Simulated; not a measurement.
# Timings for CH2FInOS: BLYP, CCSD(T) and more

CH2FInOS (SMILES O[C](=S)[InH][F]) has 7 atoms, and is taken here as neutral and with spin multiplicity 1. A run at the CCSD(T)/def2-TZVPP level (213 basis functions) needed 84 s, on 4 threads of an Intel Xeon Platinum 8259CL (Cascade Lake). Every run below took under five minutes.

Neighbour distances include: In–F 2.02 Å, In–C 2.16 Å, C–S 1.62 Å, C–O 1.32 Å. Single points, computed with an electronic-structure code. Settings: core potential. Hardware for each run: 4 threads of an Intel Xeon Platinum 8259CL (Cascade Lake).

| Method | Basis | Energy (hartree) | Correlation energy (hartree) | HOMO–LUMO gap (eV) | Dipole (D) | Wall time | Notes |
| --- | --- | --- | --- | --- | --- | --- | --- |
| BLYP-D4 | def2-TZVPP (213 functions) | −802.76474 | – | 1.97 | – | 1.9 s |  |
| revPBE-D4 | def2-TZVPP (213 functions) | −802.75053 | – | 2.07 | – | 1.8 s |  |
| B97M-V | def2-TZVPP (213 functions) | −802.66111 | – | 2.26 | – | 6.0 s |  |
| r²SCAN-D4 | def2-TZVPP (213 functions) | −802.76782 | – | 2.32 | 3.28 | 3.9 s | also forces |
| HSE06-D4 | def2-TZVPP (213 functions) | −802.44337 | – | 3.08 | – | 3.2 s |  |
| PBE0-D4 | def2-TZVPP (213 functions) | −802.46130 | – | 3.83 | – | 2.8 s |  |
| r²SCAN0-D4 | def2-TZVPP (213 functions) | −802.68962 | – | 4.03 | – | 4.0 s |  |
| B2PLYP | def2-TZVPP (213 functions) | −802.34455 | – | – | – | 5.5 s | 12 frozen orbitals |
| MP2 | def2-QZVPP (383 functions) | −801.55924 | −1.36555 | – | – | 16 s | 12 frozen orbitals |
| RPA@PBE | def2-TZVPP (213 functions) | −801.76262 | −1.67687 | – | – | 5.5 s | 12 frozen orbitals |
| CCSD(T) | def2-TZVPP (213 functions) | −801.33380 | −1.16302 | – | – | 84 s | 12 frozen orbitals |

On like hardware and at like settings, B2PLYP/def2-TZVPP took about 2.8 times as long as BLYP-D4/def2-TZVPP, RPA@PBE/def2-TZVPP about 2.8 times and CCSD(T)/def2-TZVPP about 43 times. No ratio to BLYP-D4/def2-TZVPP is drawn for r²SCAN-D4/def2-TZVPP or MP2/def2-QZVPP, since the runs differ in settings.

The CCSD(T)/def2-TZVPP run was launched with `dft run in.yaml --threads 4 --pin off --events-out ev --progress --plain --max-ram 10444MiB`.

Times are wall-clock times, each measured once on a shared host, where other jobs can slow it. The program was a development build of December 2026, and later builds may differ in speed. Unless noted, its times include a search for a lower state from other starts. Results belong to these settings; their convergence is not shown here.
